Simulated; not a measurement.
# CHClSiZn: results and run times by method

CHClSiZn has 5 atoms, and is taken here as neutral and with spin multiplicity 1. A run at the r²SCAN-D4/def2-SVP level (86 basis functions) finished in 3.0 s, on 2 threads of an AMD EPYC 7R43 (Zen 3). Every run below took under ten seconds.

Neighbour distances include: Zn–Cl 2.76 Å, Zn–Si 2.81 Å, Zn–C 2.01 Å, Si–Cl 2.17 Å. Single points, run with an electronic-structure code. Each one ran with 2 threads of an AMD EPYC 7R43 (Zen 3).
- r²SCAN-D4 (def2-SVP, 86 functions; no search from other starts): 3.0 s; energy −2567.04690 hartree, HOMO–LUMO gap 1.03 eV
- HF (STO-3G, 42 functions): 3.0 s; energy −2535.31191 hartree

No ratio is drawn from the two times, since the runs differ in settings.

The r²SCAN-D4/def2-SVP run was launched with `dft run input.yaml --threads 2 --pin off --max-ram 4350MiB --events-out events.jsonl --progress --plain --runs-dir runs`.

Times are wall-clock times, each measured once on a shared host, where other jobs can slow it. The times of the program are those of a development build of December 2026. Unless noted, its times include a search for a lower state from other starts. The results hold for the settings shown, and need not be converged.
